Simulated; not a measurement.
What PBE and CCSD(T) cost for CH7BO2SiTe

CH7BO2SiTe (SMILES C[SiH2][Te]B(O)O) has 13 atoms, and is taken here as neutral and with spin multiplicity 1. A run at the CCSD(T)/def2-TZVPP level (314 basis functions) finished in 8.5 s, on one NVIDIA H100 GPU and 2 threads of an AMD EPYC 7R13 (Zen 3). Every run below took under ten seconds.

Neighbour distances include: Si–Te 2.50 Å, B–Te 2.19 Å, Si–C 1.87 Å, B–O 1.36 Å. Single points, run with an electronic-structure code. Settings: core potential. Each one ran with one NVIDIA H100 GPU and 2 threads of an AMD EPYC 7R13 (Zen 3).

Method     Basis                       Energy (hartree)  Correlation energy (hartree)  HOMO–LUMO gap (eV)  Dipole (D)  Wall time  Notes
PBE-D4     def2-TZVPP (314 functions)  −774.98725        –                             4.07                0.46        2.5 s      also forces
r²SCAN-D4  def2-TZVPP (314 functions)  −775.36305        –                             4.63                0.46        2.3 s      also forces
B3LYP-D4   def2-TZVPP (314 functions)  −775.53267        –                             5.42                0.44        3.5 s      also forces
PBE0-D4    def2-TZVPP (314 functions)  −775.04909        –                             5.86                –           2.8 s
ωB97X-V    def2-TZVPP (314 functions)  −775.26562        –                             9.92                –           3.9 s
B2PLYP     def2-TZVPP (314 functions)  −774.93665        –                             –                   –           3.3 s      13 frozen orbitals
MP2        def2-QZVPP (590 functions)  −774.14798        −1.57155                      –                   –           4.7 s      13 frozen orbitals
CCSD(T)    def2-TZVPP (314 functions)  −773.95805        −1.40246                      –                   –           8.5 s      13 frozen orbitals

No ratio to PBE-D4/def2-TZVPP is drawn for the higher levels, because of different settings or a GPU on a shared host.

The CCSD(T)/def2-TZVPP run was launched with:
    dft run in.yaml --threads 2 --pin off --events-out ev --progress --plain --max-ram 31744MiB --backend cuda --devices 0, --max-vram 18GiB

Times are wall-clock times, each measured once on a shared host, where other jobs can slow it. Other jobs may have used the GPU too. The times of the program are those of a development build of December 2026. Unless noted, its times include a search for a lower state from other starts. The results hold for the settings shown, and need not be converged.
